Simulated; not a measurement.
# How long does CCSD(T) take for Si2S2?

Si2S2 has 4 atoms, and is taken here with a charge of −1 and with spin multiplicity 2. A run at the CCSD(T)/def2-TZVPPD level (198 basis functions) needed 6.6 min, on 4 threads of an Intel Xeon at 2.5 GHz, building on an earlier run.

Neighbour distances: Si–S 2.00 Å, Si–Si 2.35 Å. Single points, run with an electronic-structure code. Settings: unrestricted; no search from other starts; started from an earlier run. Each run used 4 threads of an Intel Xeon at 2.5 GHz.
- PBE-D4 (def2-TZVPD, 178 functions; also forces): 4.6 s; energy −1374.89457 hartree
- r²SCAN-D4 (def2-TZVPD, 178 functions): 8.6 s; energy −1375.40786 hartree
- BHLYP-D4 (def2-TZVPD, 178 functions): 16 s; energy −1375.49764 hartree
- PBE0-D4 (def2-TZVPD, 178 functions): 18 s; energy −1374.99253 hartree
- B2PLYP (def2-TZVPD, 178 functions; 20 frozen orbitals): 38 s; energy −1375.01176 hartree
- CCSD(T) (def2-TZVPPD, 198 functions; 20 frozen orbitals): 6.6 min; energy −1373.65898 hartree, correlation energy −0.62717 hartree

No ratio to PBE-D4/def2-TZVPD is drawn for the higher levels, since the runs differ in settings. ⟨S²⟩ of the unrestricted determinant reaches 1.37, against 0.75 for a pure spin state. The T1 diagnostic reaches 0.060, so coupled cluster is less dependable here than usual.

The CCSD(T)/def2-TZVPPD run was launched with `dft run in.yaml --threads 4 --pin off --events-out ev --progress --plain --max-ram 3916MiB`.

Times are wall-clock times, each measured once on a shared host, where other jobs can slow it. The times of the program are those of a development build of December 2026. The results hold for the settings shown, and need not be converged.
